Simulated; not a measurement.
Si32H36 at 3 levels of theory: results, times and hardware

Si32H36 has 68 atoms, and is taken here with a charge of +1 and with spin multiplicity 2. A run at the PBE0-D4/def2-TZVP level (1400 basis functions) finished in 75 s, on one NVIDIA H100 GPU and 10 threads of an AMD EPYC 7R13 (Zen 3). Every run below took under five minutes.

Neighbour distances: Si–Si 2.35 to 2.36 Å, Si–H 1.50 to 1.51 Å. Single points, run with an electronic-structure code. Settings: def2-TZVP (1400 functions); unrestricted; density fitting. Each run used one NVIDIA H100 GPU and 10 threads of an AMD EPYC 7R13 (Zen 3).

Method   Energy (hartree)  Wall time  Notes
PBE-D4   −9281.36475       65 s       no search from other starts; started from an earlier run
HF       −9267.08701       3.5 min    also forces
PBE0-D4  −9282.25292       75 s       no search from other starts

No ratio to PBE-D4 is drawn for PBE0-D4, since the runs differ in settings.

The PBE0-D4 run was launched with:
    dft run in.yaml --threads 10 --pin off --events-out ev --progress --plain --max-ram 110592MiB --backend cuda --devices 0, --max-vram 75GiB

Each time is the wall time of a single run on a shared host, where other jobs can slow it. The times of the program are those of a development build of December 2026. Unless noted, its times include a search for a lower state from other starts. The results hold for the settings shown, and need not be converged.
